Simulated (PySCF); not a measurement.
# Timings for C4H6FO: PBE0 and HSE06

C4H6FO (SMILES CCC(F)=C[O-]) has 12 atoms, and is taken here with a charge of −1 and with spin multiplicity 1. A TDDFT calculation at the HSE06/def2-SVPD level (174 basis functions) took 39 s in PySCF, on 1 thread of an Arm Neoverse N1.

Neighbour distances: C–F 1.42 Å, C–O 1.26 Å, C–C 1.35 to 1.54 Å, C–H 1.09 to 1.12 Å. TDDFT calculations with polarisability, computed with PySCF 2.14.0 (with in-house routines). Settings: def2-SVPD (174 functions); density fitting. Each one ran with 1 thread of an Arm Neoverse N1.
- HSE06 (6 singlets and 2 triplets; Tamm–Dancoff): 39 s; lowest singlet excitation 3.15 eV, HOMO–LUMO gap 3.33 eV
- PBE0 (6 singlets and 2 triplets; also fields on a grid): 32 s; lowest singlet excitation 3.20 eV, HOMO–LUMO gap 4.05 eV

No ratio is drawn from the two times, since the runs differ in settings.

Each time is the wall time of a single run on a host shared with other jobs, which makes it rough. The results hold for the settings shown, and need not be converged.
